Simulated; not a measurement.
# What PBE and PBE0 cost for BH2Cl

BH2Cl has 4 atoms, and is taken here as neutral and with spin multiplicity 1. A geometry optimisation at the PBE0/def2-SVP level (42 basis functions) needed 21 s, on 1 thread of an Arm Neoverse V1. Every run below took under a minute.

Neighbour distances at the start: B–Cl 1.73 Å, H–H 0.72 Å. No bond of normal length joins BCl and H2, which come within 2.39 Å. Geometry optimisation, run with an electronic-structure code. Settings: def2-SVP (42 functions). PBE0 took 21 s on 1 thread of an Arm Neoverse V1. Result: energy −485.79014 hartree, dipole 1.91 D.

Neighbour distances at the start: B–Cl 1.75 Å, H–H 0.72 Å. No bond of normal length joins BCl and H2, which come within 2.39 Å. Geometry optimisation, computed with an electronic-structure code. Settings: def2-SVP (42 functions). PBE-D4 took 14 s on 1 thread of an Arm Neoverse V1. Result: energy −485.74748 hartree, dipole 1.93 D.

The PBE0 run was launched with `dft run input.yaml --threads 1 --pin off --max-ram 2048MiB --backend cpu --events-out ev --progress --plain --runs-dir out`.

Times are wall-clock times, each measured once on a shared host, where other jobs can slow it. The times of the program are those of a development build of December 2026. Unless noted, its times include a search for a lower state from other starts. The results hold for the settings shown, and need not be converged.
